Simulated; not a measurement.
# CH4F: results and run times by method

CH4F has 6 atoms, and is taken here as neutral and with spin multiplicity 2. A run at the CCSDT(Q)/cc-pVDZ level (48 basis functions) finished in 14 s, on one NVIDIA H100 GPU and 2 threads of an AMD EPYC 7R13 (Zen 3).

Neighbour distances: F–H 1.06 Å, C–H 1.09 Å. No bond of normal length joins CH3 and HF, which come within 1.50 Å. The geometry need not be a minimum. Single points, computed with an electronic-structure code. Settings: cc-pVDZ (48 functions).

| Method | Energy (hartree) | Correlation energy (hartree) | Dipole (D) | Wall time | Hardware | Notes |
| --- | --- | --- | --- | --- | --- | --- |
| LDA | −139.20353 | – | – | 0.79 s | 1 thread, AMD EPYC 7R13 (Zen 3) | unrestricted |
| PBE | −140.10181 | – | – | 0.79 s | 1 thread, AMD EPYC 7R13 (Zen 3) | unrestricted |
| r²SCAN | −140.19534 | – | 3.08 | 1.6 s | 1 thread, AMD EPYC 7R13 (Zen 3) | unrestricted; also forces |
| HF | −139.54954 | – | – | 0.24 s | 1 thread, AMD EPYC 7R13 (Zen 3) | unrestricted |
| B3LYP | −140.26444 | – | – | 0.97 s | 1 thread, AMD EPYC 7R13 (Zen 3) | unrestricted |
| PBE0 | −140.11321 | – | 3.12 | 1.2 s | 1 thread, AMD EPYC 7R13 (Zen 3) | unrestricted; also forces |
| ωB97M-V | −140.19005 | – | 3.10 | 3.6 s | 1 thread, AMD EPYC 7R13 (Zen 3) | unrestricted; also forces |
| B2PLYP | −140.13301 | – | – | 1.1 s | 1 thread, AMD EPYC 7R13 (Zen 3) | 2 frozen orbitals; unrestricted |
| RPA@PBE | −140.08822 | −0.55787 | – | 0.97 s | 1 thread, AMD EPYC 7R13 (Zen 3) | 2 frozen orbitals; unrestricted |
| SC-NEVPT2(3,3) | −139.89095 | – | – | 0.56 s | 1 thread, AMD EPYC 7R13 (Zen 3) | frozen core; restricted open-shell |
| CCSD(T) | −139.92283 | −0.37329 | – | 6.0 s | 1 thread, AMD EPYC 7R13 (Zen 3) | 2 frozen orbitals; unrestricted; also forces |
| CCSDT(Q) | −139.92412 | −0.37458 | – | 14 s | 1 × NVIDIA H100 + 2 threads, AMD EPYC 7R13 (Zen 3) | 2 frozen orbitals; unrestricted |

No ratio to PBE is drawn for the higher levels, because of different hardware or settings or searches for a lower state. CCSDT(Q) lies 1.29 millihartree below CCSD(T).

The CCSDT(Q) run was launched with `dft run in.yaml --threads 2 --pin off --events-out ev --progress --plain --max-ram 24576MiB --backend cuda --devices 0, --max-vram 18GiB`.

Times are wall-clock times, each measured once on a host shared with other jobs, which makes it rough. Other jobs may have used the GPU too. The times of the program are those of a development build of December 2026. Unless noted, its times include a search for a lower state from other starts. Results belong to these settings; their convergence is not shown here.
